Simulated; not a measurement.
# The cost of calculations on CH3F2OSc

CH3F2OSc has 8 atoms, and is taken here with a charge of +1 and with spin multiplicity 2. A run at the PBE0/def2-TZVPD level (232 basis functions) took 22 s, on 2 threads of an Intel Xeon 6975P-C (Granite Rapids).

Neighbour distances: Sc–F 1.83 Å, Sc–O 1.84 Å, C–O 1.38 Å, C–H 1.11 Å. Single point, run with an electronic-structure code. Settings: def2-TZVPD (232 functions); unrestricted. PBE0 took 22 s on 2 threads of an Intel Xeon 6975P-C (Granite Rapids). Result: energy −1075.00022 hartree.

Another geometry was used too. Neighbour distances: Sc–F 1.94 Å, Sc–O 1.94 Å, C–O 1.46 Å, C–H 1.15 Å. The geometry need not be a minimum. Single point with forces, computed with an electronic-structure code. Settings: def2-SVP (102 functions); unrestricted. B97 took 13 s on 4 threads of an Arm Neoverse V1. Result: energy −1074.82631 hartree.

The PBE0/def2-TZVPD run was launched with `dft run input.yaml --threads 2 --pin off --max-ram 5220MiB --events-out events.jsonl --progress --plain --runs-dir runs`.

Times are wall-clock times, each measured once on a shared host, where other jobs can slow it. The times of the program are those of a development build of December 2026. Unless noted, its times include a search for a lower state from other starts. The results hold for the settings shown, and need not be converged.
